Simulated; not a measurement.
# AlSnH4F at 3 levels of theory: results, times and hardware

AlSnH4F has 7 atoms, and is taken here as neutral and with spin multiplicity 1. A run at the CCSD(T)/def2-TZVP level (142 basis functions) took 70 s, on 1 thread of an Intel Xeon at 2.5 GHz (Skylake/Cascade Lake). Every run below took under five minutes.

Neighbour distances: Al–Sn 2.87 Å, Al–F 1.67 Å, Sn–H 1.79 to 1.98 Å, Al–H 1.57 to 1.75 Å. Single points, run with an electronic-structure code. Settings: core potential. Hardware for each run: 1 thread of an Intel Xeon at 2.5 GHz (Skylake/Cascade Lake).

| Method | Basis | Energy (hartree) | Correlation energy (hartree) | HOMO–LUMO gap (eV) | Dipole (D) | Wall time | Notes |
| --- | --- | --- | --- | --- | --- | --- | --- |
| PBE0 | def2-TZVPD (175 functions) | −558.88510 | – | 5.35 | 3.00 | 17 s | also forces |
| CCSD(T) | def2-TZVP (142 functions) | −557.84868 | −0.69839 | – | – | 70 s | 10 frozen orbitals |

No ratio is drawn from the two times, since the runs differ in settings.

Another geometry was used too. Neighbour distances: Al–Sn 2.81 Å, Al–F 1.65 Å, Sn–H 1.81 to 2.12 Å, Al–H 1.53 to 1.74 Å. Single point, run with an electronic-structure code. Settings: def2-SVP (78 functions); no search from other starts; core potential. r²SCAN-D4 took 3.9 s on 1 thread of an Intel Xeon at 2.5 GHz (Skylake/Cascade Lake). Result: energy −558.87544 hartree.

The CCSD(T)/def2-TZVP run was launched with `dft run input.yaml --threads 1 --pin off --max-ram 2610MiB --events-out events.jsonl --progress --plain --runs-dir runs`.

Each time is the wall time of a single run on a host shared with other jobs, which makes it rough. The times of the program are those of a development build of December 2026. Unless noted, its times include a search for a lower state from other starts. Results belong to these settings; their convergence is not shown here.
